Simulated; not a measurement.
# The cost of calculations on Ca11MgO12

The system is an interface cell of composition Ca11MgO12. A run at the HSE06 level (24 atoms, 4×4×1 k mesh) finished in 68 s, on 7 threads of an Arm Neoverse V2.

Cell: 24 atoms, edges of 3.371, 3.371 and 28.225 Å, angles of 90°. Single point with forces, populations and analysis of states, run with an electronic-structure code. Settings: plane waves to 420 eV with PAW; a 4×4×1 k mesh; no spin polarisation. HSE06 took 68 s on 7 threads of an Arm Neoverse V2. Result: gap 5.25 eV, largest force 0.091 eV/Å.

Another structure of this composition, at the start: 24 atoms, edges of 3.371, 3.371 and 28.122 Å, angles of 90°. Relaxation of the atoms and part of the cell, run with an electronic-structure code. Further output: populations. Settings: plane waves to 420 eV with PAW; a 6×6×1 k mesh; no spin polarisation. PBEsol took 56 s on 7 threads of an Arm Neoverse V2. Result: gap 3.51 eV.

Each time is the wall time of a single run on a host shared with other jobs, which makes it rough. The times of the program are those of a development build of December 2026. Gaps lie between the cell's highest filled and lowest empty level on the k mesh. Results belong to these settings; their convergence is not shown here.
